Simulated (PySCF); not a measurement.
# How long does PBE0 take for C6H10O2?

C6H10O2 (SMILES COC1C=CC1CO) has 18 atoms, and is taken here as neutral and with spin multiplicity 1. A TDDFT calculation at the PBE0/def2-SVPD level (246 basis functions) took 64 s in PySCF, on 1 thread of an Arm Neoverse V1. Every run below took under five minutes.

Neighbour distances: C–O 1.40 to 1.41 Å, C–C 1.33 to 1.56 Å, O–H 0.96 Å, C–H 1.07 to 1.10 Å. TDDFT calculations with polarisability, computed with PySCF 2.14.0 (with in-house routines). Settings: def2-SVPD (246 functions); density fitting. Hardware for each run: 1 thread of an Arm Neoverse V1.
- LDA (6 singlets and 2 triplets; continuum solvent, cyclohexane): 20 s; lowest singlet excitation 4.68 eV, HOMO–LUMO gap 4.58 eV
- PBE0 (6 singlets and 2 triplets; also fields on a grid): 64 s; lowest singlet excitation 5.87 eV, HOMO–LUMO gap 7.15 eV

No ratio is drawn from the two times, since the runs differ in settings.

Times are wall-clock times, each measured once on a host shared with other jobs, which makes it rough. Results belong to these settings; their convergence is not shown here.
